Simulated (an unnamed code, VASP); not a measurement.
# PdTeS at 6 levels of theory: results, times and hardware

The system is a slab of composition PdTeS. A run at the HSE06 level (3 atoms, 6×6×1 k mesh) took 3.6 min in the unnamed code, on 4 threads of an Arm Neoverse V1.

Cell: 3 atoms, edges of 3.989, 3.989 and 30.655 Å, angles of 90°, 90° and 120°. Single points with forces and stress, run with the unnamed code. Settings: no spin polarisation.

| Method | Basis | k mesh | Gap (eV) | Largest force (eV/Å) | Wall time | Hardware | Notes |
| --- | --- | --- | --- | --- | --- | --- | --- |
| PBE | PAW, 420 eV | 12×12×1 | 0.21 | 0.366 | 12 s | 4 threads, Arm Neoverse V1 | also bands on a path and fields on a grid |
| r²SCAN | PAW, 500 eV | 6×6×1 | 0.12 | 0.005 | 14 s | 4 threads, Arm Neoverse N1 |  |
| HSE06 | PAW, 420 eV | 6×6×1 | 0.10 | 0.404 | 3.6 min | 4 threads, Arm Neoverse V1 | also bands on a path and fields on a grid |
| HSE06 | PAW, 420 eV | 6×6×1 | 0.10 | 0.404 | 34 s | 1 × NVIDIA H100 + 2 threads, AMD EPYC 7R13 (Zen 3) | also bands on a path |
| PBE0 | PAW, 420 eV | 6×6×1 | 0.56 | 0.413 | 3.2 min | 4 threads, Arm Neoverse V1 | also bands on a path and fields on a grid |

No ratio to PBE is drawn for the higher levels, since the runs differ in hardware or settings.

The cell is the same as above. Single points with forces and stress, computed with VASP 6.6.1. Settings: plane waves to 520 eV with PAW (Pd, S, Te); a 6×6×1 k mesh; no spin polarisation. Each one ran with 1 MPI rank on an Intel Xeon Platinum 8259CL (Cascade Lake).

| Method | Gap (eV) | Largest force (eV/Å) |
| --- | --- | --- |
| PBEsol | 0.19 | 0.212 |
| r²SCAN | 0.13 | 0.009 |
| PBE0 | 0.59 | 0.504 |

From PBEsol to PBE0 the gap goes from 0.19 to 0.59 eV.

Another structure of this composition, at the start: 3 atoms, edges of 3.800, 3.800 and 30.180 Å, angles of 90°, 90° and 120°. Relaxations of the atoms and part of the cell, run with the unnamed code. Settings: a 12×12×1 k mesh; no spin polarisation. Hardware for each run: 4 threads of an Intel Xeon Platinum 8259CL (Cascade Lake).

| Method | Basis | Gap (eV) | Wall time | Notes |
| --- | --- | --- | --- | --- |
| LDA | PAW, 420 eV | 0.33 | 24 s |  |
| r²SCAN | PAW, 500 eV | 0.49 | 68 s | also fields on a grid |

No cost ratio is given, since the runs differ in settings.

Another structure of this composition, at the start: 3 atoms, edges of 3.762, 3.762 and 30.180 Å, angles of 90°, 90° and 120°. Relaxation of the atoms and part of the cell, run with the unnamed code. Further output: fields on a grid. Settings: plane waves to 420 eV with PAW; a 6×6×1 k mesh; no spin polarisation. HSE06 took 8.4 min on 4 threads of an Intel Xeon Platinum 8259CL (Cascade Lake). Result: gap 0.84 eV.

The HSE06 (single point, CPU) run was launched with `dft run input.yaml --threads 4 --pin off --max-ram 5529MiB --backend cpu --events-out ev --progress --plain --runs-dir out`.

Times are wall-clock times, each measured once on a host shared with other jobs, which makes it rough. Other jobs may have used the GPU too. The times of the unnamed code are those of a development build of December 2026. Gaps lie between the cell's highest filled and lowest empty level on the k mesh. The results hold for the settings shown, and need not be converged.
